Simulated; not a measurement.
# What PBE and PBE0 cost for Cu4H4S4

Cu4H4S4 has 12 atoms, and is taken here as neutral and with spin multiplicity 3, which need not be its ground state. A run at the PBE0-D4/def2-TZVP level (352 basis functions) finished in 7.5 s, on one NVIDIA H100 GPU and 2 threads of an AMD EPYC 7R13 (Zen 3). Every run below took under ten seconds.

Neighbour distances: Cu–Cu 2.50 Å, Cu–S 2.21 Å, S–H 1.36 Å. Single points, run with an electronic-structure code. Settings: def2-TZVP (352 functions); unrestricted; no search from other starts. Each run used one NVIDIA H100 GPU and 2 threads of an AMD EPYC 7R13 (Zen 3).
- PBE-D4 (started from an earlier run): 3.1 s; energy −8155.95479 hartree
- r²SCAN-D4 (started from an earlier run): 6.5 s; energy −8157.43862 hartree
- PBE0-D4: 7.5 s; energy −8156.02225 hartree

No ratio to PBE-D4 is drawn for r²SCAN-D4 or PBE0-D4, because of different settings or a start from an earlier run.

The PBE0-D4 run was launched with `dft run in.yaml --threads 2 --pin off --events-out ev --progress --plain --max-ram 22528MiB --backend cuda --devices 0, --max-vram 18GiB`.

Each time is the wall time of a single run on a host shared with other jobs, which makes it rough. Other jobs may have used the GPU too. The program was a development build of December 2026, and later builds may differ in speed. The results hold for the settings shown, and need not be converged.
